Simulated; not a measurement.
# What PBE and CCSD(T) cost for C2H3OS

C2H3OS has 7 atoms, and is taken here with a charge of −1 and with spin multiplicity 1. A run at the CCSD(T)/def2-TZVPPD level (216 basis functions) finished in 77 s, on 2 threads of an Arm Neoverse V2. Every run below took under five minutes.

Neighbour distances: C–S 1.81 to 2.06 Å, C–C 1.29 Å, O–H 0.96 to 1.00 Å, C–H 1.08 Å. No bond of normal length joins C2HS and H2O, which come within 1.87 Å. Single points, computed with an electronic-structure code. Settings: def2-TZVPPD (216 functions). Each run used 2 threads of an Arm Neoverse V2.
- PBE-D4: 2.0 s; energy −551.10986 hartree
- r²SCAN-D4: 4.3 s; energy −551.33817 hartree
- B3LYP-D4: 3.1 s; energy −551.48219 hartree
- PBE0-D4: 2.7 s; energy −551.13734 hartree, HOMO–LUMO gap 4.06 eV
- ωB97M-V: 9.5 s; energy −551.37549 hartree
- CCSD(T) (8 frozen orbitals): 77 s; energy −550.68371 hartree, correlation energy −0.82336 hartree

At the same numerical settings on the same kind of machine, r²SCAN-D4 took about 2.1 times as long as PBE-D4, ωB97M-V about 4.6 times and CCSD(T) about 38 times.

The CCSD(T) run was launched with `dft run in.yaml --threads 2 --pin off --events-out ev --progress --plain --max-ram 4352MiB`.

Each time is the wall time of a single run on a host shared with other jobs, which makes it rough. The times of the program are those of a development build of December 2026. Unless noted, its times include a search for a lower state from other starts. Results belong to these settings; their convergence is not shown here.
